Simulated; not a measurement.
# Timings for C2H5AlSi: PBE, CCSD(T) and more

C2H5AlSi has 9 atoms, and is taken here as neutral and with spin multiplicity 1. A run at the CCSD(T)/def2-TZVPP level (216 basis functions) finished in 2.3 min, on 2 threads of an Arm Neoverse V2. Every run below took under five minutes.

Neighbour distances: Si–C 1.80 Å, Al–C 1.79 to 1.83 Å, Si–H 1.49 to 1.50 Å, C–H 1.09 Å. Single points, run with an electronic-structure code. Settings: def2-TZVPP (216 functions). Hardware for each run: 2 threads of an Arm Neoverse V2.

| Method | Energy (hartree) | Correlation energy (hartree) | HOMO–LUMO gap (eV) | Wall time | Notes |
| --- | --- | --- | --- | --- | --- |
| PBE-D4 | −610.59556 | – | – | 10 s |  |
| r²SCAN-D4 | −610.87913 | – | – | 19 s |  |
| B3LYP-D4 | −611.04253 | – | – | 4.9 s |  |
| PBE0-D4 | −610.63893 | – | 1.99 | 5.5 s |  |
| ωB97M-V | −610.88271 | – | – | 35 s |  |
| CCSD(T) | −609.92703 | −0.60402 | – | 2.3 min | 12 frozen orbitals |

On like hardware and at like settings, r²SCAN-D4 took about 1.9 times as long as PBE-D4, ωB97M-V about 3.4 times and CCSD(T) about 14 times. The T1 diagnostic reaches 0.075, so coupled cluster is less dependable here than usual.

The CCSD(T) run was launched with `dft run in.yaml --threads 2 --pin off --events-out ev --progress --plain --max-ram 4352MiB`.

Each time is the wall time of a single run on a host shared with other jobs, which makes it rough. The program was a development build of December 2026, and later builds may differ in speed. Unless noted, its times include a search for a lower state from other starts. The results hold for the settings shown, and need not be converged.
